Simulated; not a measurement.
# InGaN2 at 2 levels of theory: results, times and hardware

The system is a periodic cell of composition InGaN2. A run at the HSE06 level (192 atoms, 1×1×1 k mesh) took 3.8 min, on one NVIDIA GB200 GPU and 8 threads of an Arm Neoverse V2. Every run below took under five minutes.

Cell: 192 atoms, space group P1, edges of 13.408, 17.481 and 10.895 Å, angles of 90°, 13.30 Å³ per atom. Single point with forces, populations and analysis of states, computed with an electronic-structure code. Settings: plane waves to 420 eV with PAW; a 1×1×1 k mesh; no spin polarisation. HSE06 took 3.8 min on one NVIDIA GB200 GPU and 8 threads of an Arm Neoverse V2. Result: gap 1.65 eV, largest force 0.154 eV/Å.

Starting cell: 192 atoms, space group P1, edges of 13.439, 17.458 and 10.900 Å, angles of 90°, 13.32 Å³ per atom. Relaxation of the atoms and part of the cell, run with an electronic-structure code. Further output: populations. Settings: plane waves to 420 eV with PAW; a 1×1×1 shifted k mesh; no spin polarisation. PBEsol took 12 s on one NVIDIA GB200 GPU and 8 threads of an Arm Neoverse V2. Result: relaxed volume 13.30 Å³/atom, gap 2.54 eV.

The HSE06 run was launched with `dft run in.yaml --threads 8 --pin off --max-ram 118750MiB --runs-dir r --events-out ev --progress --plain --backend cuda --devices 0, --max-vram 170GiB`.

Times are wall-clock times, each measured once on a host shared with other jobs, which makes it rough. Other jobs may have used the GPU too. The program was a development build of December 2026, and later builds may differ in speed. Gaps are read on the k mesh, which can miss the band edges. The results hold for the settings shown, and need not be converged.
